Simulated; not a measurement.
# Pb13Sn3Te16: results and run times by method

The system is a periodic cell of composition Pb13Sn3Te16. A run at the HSE06 level (64 atoms, 1×1×1 shifted k mesh) finished in 2.2 min, on one NVIDIA H100 GPU and 4 threads of an AMD EPYC 7R13 (Zen 3).

Cell: 64 atoms, edges of 12.837 Å, angles of 90°, 33.05 Å³ per atom. Single point with forces, populations, fields on a grid and analysis of states, computed with an electronic-structure code. Settings: plane waves to 420 eV with PAW; a 1×1×1 shifted k mesh; no spin polarisation; symmetry off. HSE06 took 2.2 min on one NVIDIA H100 GPU and 4 threads of an AMD EPYC 7R13 (Zen 3). Result: largest force 0.013 eV/Å.

At one k point in this cell, the results of HSE06 may be off.

Starting cell: 64 atoms, edges of 12.821 Å, angles of 90°, 32.93 Å³ per atom. Relaxation of the atoms and part of the cell, run with an electronic-structure code. Further output: populations. Settings: plane waves to 420 eV with PAW; a 1×1×1 shifted k mesh; no spin polarisation; symmetry off. PBEsol took 18 s on one NVIDIA H100 GPU and 4 threads of an AMD EPYC 7R13 (Zen 3). Result: relaxed volume 33.05 Å³/atom, gap 1.16 eV.

The HSE06 run was launched with `dft run in.yaml --threads 4 --pin off --max-ram 38950MiB --runs-dir r --events-out ev --progress --plain --backend cuda --devices 0, --max-vram 37GiB`.

Times are wall-clock times, each measured once on a shared host, where other jobs can slow it. Other jobs may have used the GPU too. The times of the program are those of a development build of December 2026. Gaps are read on the k mesh, which can miss the band edges. Results belong to these settings; their convergence is not shown here.
